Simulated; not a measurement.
# What PBE and r²SCAN cost for ZnSe7

The system is a crystal of composition ZnSe7. A run at the r²SCAN level (8 atoms, 6×6×6 k mesh) finished in 26 s, on 1 thread of an Intel Xeon Platinum 8375C (Ice Lake).

Cell: 8 atoms, space group Pm-3m, edges of 5.592 Å, angles of 90°, 21.86 Å³ per atom. Single points with forces and stress, run with an electronic-structure code. Settings: no spin polarisation. Each one ran with 1 thread of an Intel Xeon Platinum 8375C (Ice Lake).
- PBE (plane waves to 420 eV with PAW; 4×4×4 mesh): 7.0 s; no gap, pressure 0.3 GPa
- r²SCAN (plane waves to 500 eV with PAW; 6×6×6 mesh): 26 s; no gap, pressure −1.5 GPa

No cost ratio is given, since the runs differ in settings.

The r²SCAN run was launched with `dft run input.yaml --threads 1 --pin off --max-ram 2560MiB --backend cpu --events-out ev --progress --plain --runs-dir out`.

Each time is the wall time of a single run on a host shared with other jobs, which makes it rough. The times of the program are those of a development build of December 2026. Results belong to these settings; their convergence is not shown here.
